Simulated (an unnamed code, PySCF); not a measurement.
Timings for C4H8O4: PBE, PBE0 and more

C4H8O4 (SMILES COC(OC)C(=O)O) has 16 atoms, and is taken here as neutral and with spin multiplicity 1. An NMR calculation at the PBE0/pcSseg-1 level (176 basis functions) took 27 s in PySCF, on 1 thread of an Arm Neoverse V2.

Neighbour distances: C–O 1.20 to 1.42 Å, C–C 1.54 Å, O–H 0.97 Å, C–H 1.09 to 1.11 Å. NMR calculations, run with PySCF 2.14.0 (with in-house routines). Settings: density fitting. Each one ran with 1 thread of an Arm Neoverse V2.

Method  Basis                     Mean C shielding (ppm)  Mean H shielding (ppm)  HOMO–LUMO gap (eV)  Wall time  Notes
BLYP    pcSseg-1 (176 functions)  80.1                    27.33                   4.96                15 s       continuum solvent, tetrahydrofuran; also field gradients and a triplet excitation
PBE     6-311G** (192 functions)  91.5                    27.64                   4.92                20 s       continuum solvent, chloroform
PBE0    pcSseg-1 (176 functions)  91.3                    27.52                   7.65                27 s       also field gradients and fields on a grid

No ratio to PBE/6-311G** is drawn for PBE0/pcSseg-1, since the runs differ in settings.

Another geometry was used too. Neighbour distances: C–O 1.20 to 1.42 Å, C–C 1.54 Å, O–H 0.97 Å, C–H 1.09 to 1.12 Å. Single point, run with the unnamed code. Settings: def2-SVP (152 functions); no search from other starts; r²SCAN-D4. Result: energy −457.53391 hartree.

The r²SCAN-D4/def2-SVP run was launched with:
    dft run input.yaml --threads 4 --pin off --max-ram 7830MiB --events-out events.jsonl --progress --plain --runs-dir runs

Times are wall-clock times, each measured once on a shared host, where other jobs can slow it. The unnamed code was a development build of December 2026. The results hold for the settings shown, and need not be converged.
